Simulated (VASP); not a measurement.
# Timings for ZrW15Se32: PBEsol and HSE06

The system is a slab of composition ZrW15Se32. A run at the HSE06 level (48 atoms, 1×1×1 k mesh) needed 60 min in VASP, with 4 MPI ranks on an AMD EPYC 7R13 (Zen 3).

Cell: 48 atoms, edges of 13.081, 13.081 and 18.000 Å, angles of 90°, 90° and 120°. Single points with forces and stress, run with VASP 6.6.1. Settings: plane waves to 400 eV with PAW (Se, W_sv, Zr_sv); a 1×1×1 k mesh; no spin polarisation.
- PBEsol: 18 min with 1 MPI rank on an AMD EPYC (Zen 5); largest force 0.232 eV/Å
- HSE06 (PRECFOCK = Fast; also fields on a grid): 60 min with 4 MPI ranks on an AMD EPYC 7R13 (Zen 3); gap 0.63 eV, largest force 0.364 eV/Å

No ratio is drawn from the two times, since the runs differ in hardware and settings. The time of HSE06 includes a first step with PBE, which took 14 min.

Each step of the HSE06 run was launched with `mpirun -np 4 vasp_gam > vasp.out`.

Times are wall-clock times, each measured once on a shared host, where other jobs can slow it. Gaps lie between the cell's highest filled and lowest empty level on the k mesh. The results hold for the settings shown, and need not be converged.
